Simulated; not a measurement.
How long does CCSD(T) take for C6H6O2?

C6H6O2 (SMILES CC1=CC(=O)C=C1O) has 14 atoms, and is taken here as neutral and with spin multiplicity 1. A run at the CCSD(T)/def2-SVP level (142 basis functions) finished in 1.7 min, on 2 threads of an Intel Xeon at 2.5 GHz (Skylake/Cascade Lake). Every run below took under five minutes.

Neighbour distances: C–O 1.21 to 1.34 Å, C–C 1.34 to 1.52 Å, O–H 0.97 Å, C–H 1.09 to 1.11 Å. Single points, computed with an electronic-structure code. Each one ran with 2 threads of an Intel Xeon at 2.5 GHz (Skylake/Cascade Lake).

Method   Basis                       Energy (hartree)  Correlation energy (hartree)  Wall time  Notes
MP2      def2-TZVPP (332 functions)  −381.94224        −1.40787                      44 s       8 frozen orbitals
CCSD(T)  def2-SVP (142 functions)    −381.32967        −1.23490                      1.7 min    8 frozen orbitals

No ratio is drawn from the two times, since the runs differ in settings.

Another geometry was used too. Neighbour distances: C–O 1.21 to 1.34 Å, C–C 1.33 to 1.50 Å, O–H 0.97 Å, C–H 1.07 to 1.09 Å. Single point, computed with an electronic-structure code. Settings: def2-SVP (142 functions); no search from other starts. r²SCAN-D4 took 5.7 s on 2 threads of an Intel Xeon at 2.5 GHz (Skylake/Cascade Lake). Result: energy −382.16224 hartree, HOMO–LUMO gap 2.43 eV.

The CCSD(T)/def2-SVP run was launched with:
    dft run input.yaml --threads 2 --pin off --max-ram 5220MiB --events-out events.jsonl --progress --plain --runs-dir runs

Times are wall-clock times, each measured once on a host shared with other jobs, which makes it rough. The program was a development build of December 2026, and later builds may differ in speed. Unless noted, its times include a search for a lower state from other starts. Results belong to these settings; their convergence is not shown here.
